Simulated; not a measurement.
# The cost of calculations on AlH2OClF2

AlH2OClF2 has 7 atoms, and is taken here as neutral and with spin multiplicity 1. A geometry optimisation at the r²SCAN-D4/def2-SVP level (88 basis functions) needed 32 s, on 2 threads of an Intel Xeon 6975P-C (Granite Rapids). Every run below took under five minutes.

Neighbour distances at the start include: Al–Cl 2.08 Å, Al–F 1.65 Å, Al–O 1.75 Å, F–H 0.93 Å. No bond of normal length joins AlHOClF and HF, which come within 2.20 Å. Geometry optimisation, run with an electronic-structure code. Settings: def2-SVP (88 functions). r²SCAN-D4 took 32 s on 2 threads of an Intel Xeon 6975P-C (Granite Rapids). Result: energy −978.39661 hartree, dipole 5.29 D.

Neighbour distances at the start include: Al–Cl 2.09 Å, Al–F 1.67 Å, Al–O 1.76 Å, F–H 0.94 Å. No bond of normal length joins AlHOClF and HF, which come within 2.20 Å. Geometry optimisation, run with an electronic-structure code. Settings: def2-SVP (88 functions). PBE-D4 took 2.3 min on 2 threads of an Intel Xeon at 2.5 GHz (Skylake/Cascade Lake). Result: energy −977.96840 hartree, dipole 4.88 D.

The r²SCAN-D4 run was launched with `dft run input.yaml --threads 2 --pin off --max-ram 3072MiB --backend cpu --events-out ev --progress --plain --runs-dir out`.

Each time is the wall time of a single run on a shared host, where other jobs can slow it. The program was a development build of December 2026, and later builds may differ in speed. Unless noted, its times include a search for a lower state from other starts. Results belong to these settings; their convergence is not shown here.
